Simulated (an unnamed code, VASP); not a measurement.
# The cost of calculations on KBaH3

The system is a crystal of composition KBaH3. A relaxation of cell and atoms at the r²SCAN+rVV10 level (5 atoms, 4×4×4 k mesh) finished in 7.2 min in VASP, with 1 MPI rank on an AMD EPYC (Zen 5).

Starting cell: 5 atoms, space group Pm-3m, edges of 5.076 Å, angles of 90°, 26.16 Å³ per atom. Relaxation of cell and atoms, computed with VASP 6.6.1. Settings: plane waves to 550 eV with PAW (Ba_sv, H, K_sv); a 4×4×4 k mesh; no spin polarisation. r²SCAN+rVV10 took 7.2 min with 1 MPI rank on an AMD EPYC (Zen 5). Result: relaxed volume 27.01 Å³/atom, gap 2.30 eV.

The time of r²SCAN+rVV10 includes a first relaxation with PBE, which took 63 s.

Starting cell: 5 atoms, space group Pm-3m, edges of 4.679 Å, angles of 90°, 20.49 Å³ per atom. Relaxation of cell and atoms, run with the unnamed code. Settings: plane waves to 420 eV with PAW; a 4×4×4 k mesh; no spin polarisation; PBEsol. Result: relaxed volume 26.16 Å³/atom, gap 1.76 eV.

Each step of the r²SCAN+rVV10 run was launched with `mpirun -np 1 vasp_std > vasp.out`.

Each time is the wall time of a single run on a host shared with other jobs, which makes it rough. The unnamed code was a development build of December 2026. Gaps are read on the k mesh, which can miss the band edges. Results belong to these settings; their convergence is not shown here.
